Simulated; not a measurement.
# What HF and r²SCAN cost for AlSiNH5ClF

AlSiNH5ClF (SMILES [F][AlH][NH2+][SiH2]Cl) has 10 atoms, and is taken here with a charge of +1 and with spin multiplicity 1. A run at the r²SCAN-D4/def2-SVP level (107 basis functions) took 1.8 s, on 2 threads of an Intel Xeon 6975P-C (Granite Rapids). Every run below took under ten seconds.

Neighbour distances include: Si–Cl 1.97 Å, Al–F 1.63 Å, Si–N 1.92 Å, Al–N 1.93 Å. Single points, run with an electronic-structure code. Hardware for each run: 2 threads of an Intel Xeon 6975P-C (Granite Rapids).
- r²SCAN-D4 (def2-SVP, 107 functions; no search from other starts): 1.8 s; energy −1149.03855 hartree, HOMO–LUMO gap 6.82 eV
- HF (STO-3G, 42 functions): 0.16 s; energy −1133.91072 hartree

No cost ratio is given, since the runs differ in settings.

The r²SCAN-D4/def2-SVP run was launched with `dft run input.yaml --threads 2 --pin off --max-ram 4350MiB --events-out events.jsonl --progress --plain --runs-dir runs`.

Each time is the wall time of a single run on a shared host, where other jobs can slow it. The program was a development build of December 2026, and later builds may differ in speed. Unless noted, its times include a search for a lower state from other starts. Results belong to these settings; their convergence is not shown here.
